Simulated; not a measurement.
The cost of calculations on SiNH5BrF

SiNH5BrF has 9 atoms, and is taken here as neutral and with spin multiplicity 1. A run at the CCSD(T)/def2-TZVPP level (222 basis functions) needed 2.3 min, on 4 threads of an Arm Neoverse V1. Every run below took under five minutes.

Neighbour distances include: Si–F 1.62 Å, Si–N 1.69 Å, Br–H 1.43 Å, Si–H 1.48 Å. No bond of normal length joins SiNH4F and HBr, which come within 2.07 Å. The geometry need not be a minimum. Single points, computed with an electronic-structure code. Each one ran with 4 threads of an Arm Neoverse V1.

Method     Basis                       Energy (hartree)  Correlation energy (hartree)  HOMO–LUMO gap (eV)  Wall time  Notes
LDA        def2-TZVPP (222 functions)  −3015.58784       –                             –                   1.1 s
PBE-D4     def2-TZVPP (222 functions)  −3020.72808       –                             –                   1.7 s
B97M-V     def2-TZVPP (222 functions)  −3020.84926       –                             –                   7.5 s
r²SCAN-D4  def2-TZVPP (222 functions)  −3021.31882       –                             –                   3.2 s
HF         STO-3G (42 functions)       −2984.96450       –                             –                   0.15 s
B3LYP-D4   def2-TZVPP (222 functions)  −3021.49947       –                             –                   2.3 s
PBE0-D4    def2-TZVPP (222 functions)  −3020.85269       –                             8.59                2.7 s
ωB97M-V    def2-TZVPP (222 functions)  −3021.21252       –                             –                   7.5 s
PBE-QIDH   def2-TZVPP (222 functions)  −3020.44094       –                             –                   4.7 s      16 frozen orbitals
MP2        def2-QZVPP (423 functions)  −3019.65875       −1.25346                      –                   18 s       16 frozen orbitals
RPA@PBE    def2-TZVPP (222 functions)  −3019.68263       −1.39912                      –                   4.3 s      16 frozen orbitals
CCSD(T)    def2-TZVPP (222 functions)  −3019.28377       −0.94537                      –                   2.3 min    16 frozen orbitals

At the same numerical settings on the same kind of machine, PBE-QIDH/def2-TZVPP took about 2.7 times as long as PBE-D4/def2-TZVPP, RPA@PBE/def2-TZVPP about 2.5 times and CCSD(T)/def2-TZVPP about 80 times. No ratio to PBE-D4/def2-TZVPP is drawn for MP2/def2-QZVPP, since the runs differ in settings.

The CCSD(T)/def2-TZVPP run was launched with:
    dft run in.yaml --threads 4 --pin off --events-out ev --progress --plain --max-ram 9574MiB

Times are wall-clock times, each measured once on a shared host, where other jobs can slow it. The times of the program are those of a development build of December 2026. Unless noted, its times include a search for a lower state from other starts. The results hold for the settings shown, and need not be converged.
